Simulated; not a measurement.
# NaGa11HO18: results and run times by method

The system is a supercell of composition NaGa11HO18 with a charge of +1 per cell. A run at the HSE06 level (31 atoms, 1×1×1 shifted k mesh) needed 44 s, on one NVIDIA H100 GPU and 2 threads of an AMD EPYC 7R13 (Zen 3), building on an earlier run. Every run below took under a minute.

Cell: 31 atoms, edges of 9.250, 5.877 and 6.416 Å, angles of 103.3°, 103.9° and 90°, 10.61 Å³ per atom. Single points with forces, run with an electronic-structure code. Settings: a 1×1×1 shifted k mesh; spin-polarised; total moment held. Hardware for each run: one NVIDIA H100 GPU and 2 threads of an AMD EPYC 7R13 (Zen 3).
- PBE (plane waves to 550 eV with PAW (an earlier set)): 3.5 s; gap 0.16 eV, largest force 0.027 eV/Å, net moment 2.00 μB
- r²SCAN (plane waves to 500 eV with PAW (an earlier set)): 2.8 s; gap 0.27 eV, largest force 0.486 eV/Å, net moment 2.00 μB
- HSE06 (plane waves to 420 eV with PAW (an earlier set); started from an earlier run; also populations, field gradients and analysis of states): 44 s; gap 1.20 eV, largest force 1.542 eV/Å, net moment 2.00 μB

No ratio to PBE is drawn for r²SCAN or HSE06, since the runs differ in settings. At one k point in this cell, the results of HSE06 may be off.

Times are wall-clock times, each measured once on a shared host, where other jobs can slow it. Other jobs may have used the GPU too. The times of the program are those of a development build of December 2026. With spin, its times can include a search for a lower state. Gaps lie between the cell's highest filled and lowest empty level on the k mesh. The 1×1×1 mesh is coarse, and a denser one would cost more. The results hold for the settings shown, and need not be converged.
